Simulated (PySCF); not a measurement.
The cost of calculations on C8H13Cl

C8H13Cl (SMILES ClC1CCC2CCCC12) has 22 atoms, and is taken here as neutral and with spin multiplicity 1. An NMR calculation at the X3LYP/def2-SVP level (195 basis functions) finished in 28 s in PySCF, on 1 thread of an AMD EPYC 7B13 (Zen 3).

Neighbour distances: C–Cl 1.79 Å, C–C 1.53 to 1.55 Å, C–H 1.09 to 1.10 Å. NMR calculation, run with PySCF 2.14.0 (with in-house routines). Settings: def2-SVP (195 functions); density fitting. X3LYP took 28 s on 1 thread of an AMD EPYC 7B13 (Zen 3). Result: mean C shielding 149.8 ppm, mean H shielding 29.77 ppm, HOMO–LUMO gap 8.74 eV.

The geometry is the same as above. Single point, computed with PySCF 2.14.0 (with in-house routines). Settings: pcseg-1 (195 functions); density fitting. HF took 4.6 s on 1 thread of an AMD EPYC 7B13 (Zen 3). Result: energy −769.89248 hartree, HOMO–LUMO gap 15.21 eV, dipole 2.30 D.

Each time is the wall time of a single run on a shared host, where other jobs can slow it. The results hold for the settings shown, and need not be converged.
